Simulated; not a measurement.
What HF and r²SCAN cost for GaBNH2F

GaBNH2F has 6 atoms, and is taken here as neutral and with spin multiplicity 1. A run at the r²SCAN-D4/def2-SVP level (84 basis functions) took 3.9 s, on 1 thread of an Intel Xeon at 2.5 GHz (Skylake/Cascade Lake).

Neighbour distances: Ga–F 1.84 Å, B–N 1.25 Å, N–H 1.00 Å, B–H 1.14 Å. No bond of normal length joins BNH2 and GaF, which come within 2.31 Å. Single points, computed with an electronic-structure code. Each run used 1 thread of an Intel Xeon at 2.5 GHz (Skylake/Cascade Lake).

Method     Basis                    Energy (hartree)  HOMO–LUMO gap (eV)  Wall time  Notes
r²SCAN-D4  def2-SVP (84 functions)  −2105.06647       4.79                3.9 s      no search from other starts
HF         STO-3G (35 functions)    −2078.11670       –                   6.6 s

No cost ratio is given, since the runs differ in settings. A busy host probably lengthened the run of HF/STO-3G.

The r²SCAN-D4/def2-SVP run was launched with:
    dft run input.yaml --threads 1 --pin off --max-ram 2610MiB --events-out events.jsonl --progress --plain --runs-dir runs

Times are wall-clock times, each measured once on a host shared with other jobs, which makes it rough. The times of the program are those of a development build of December 2026. Unless noted, its times include a search for a lower state from other starts. Results belong to these settings; their convergence is not shown here.
